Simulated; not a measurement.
# What PBE and HSE06 cost for MoSi127

The system is a supercell of composition MoSi127 with a charge of −1 per cell. A run at the HSE06 level (128 atoms, 1×1×1 shifted k mesh) finished in 99 s, on one NVIDIA H100 GPU and 4 threads of an AMD EPYC 7R13 (Zen 3), building on an earlier run. Every run below took under five minutes.

Cell: 128 atoms, edges of 15.471 Å, angles of 60°, 20.46 Å³ per atom. Single points with forces, run with an electronic-structure code. Settings: spin-polarised; total moment held. Each one ran with one NVIDIA H100 GPU and 4 threads of an AMD EPYC 7R13 (Zen 3).
- PBE (plane waves to 420 eV with PAW (an earlier set); 1×1×1 shifted mesh; started from an earlier run): 5.1 s; gap 0.14 eV, largest force 0.016 eV/Å, net moment 1.00 μB
- r²SCAN (plane waves to 500 eV with PAW (an earlier set); 2×2×2 shifted mesh): 21 s; no gap, largest force 0.197 eV/Å, net moment 1.00 μB
- HSE06 (plane waves to 420 eV with PAW (an earlier set); 1×1×1 shifted mesh; started from an earlier run; also populations, field gradients and analysis of states): 99 s; largest force 0.053 eV/Å

No ratio to PBE is drawn for r²SCAN or HSE06, since the runs differ in settings. At one k point in this cell, the results of HSE06 may be off.

Times are wall-clock times, each measured once on a shared host, where other jobs can slow it. Other jobs may have used the GPU too. The times of the program are those of a development build of December 2026. With spin, its times can include a search for a lower state. Gaps lie between the cell's highest filled and lowest empty level on the k mesh. Results belong to these settings; their convergence is not shown here.
